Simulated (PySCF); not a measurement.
# The cost of calculations on GdF2

GdF2 has 3 atoms, and is taken here with a charge of +1 and with spin multiplicity 1. A run at the TPSS level (61 basis functions) needed 1.8 s in PySCF, on 2 threads of an Arm Neoverse V2, building on an earlier run. Every run below took under ten seconds.

Neighbour distances: Gd–F 1.95 Å. Single points with forces, run with PySCF 2.14.0. Settings: Gd lcecp-1-SVP with ECP53, F def2-SVP (61 functions); density fitting; 7 f electrons in the core, outside the multiplicity; started from an earlier run. Each one ran with 2 threads of an Arm Neoverse V2.
- PBE: 1.4 s; energy −235.16213 hartree, HOMO–LUMO gap 5.46 eV
- TPSS: 1.8 s; energy −235.35339 hartree, HOMO–LUMO gap 5.77 eV

No cost ratio is given, because of a start from an earlier run.

The TPSS run was launched with `OMP_NUM_THREADS=2 python run.py`.

Times are wall-clock times, each measured once on a shared host, where other jobs can slow it. Results belong to these settings; their convergence is not shown here.
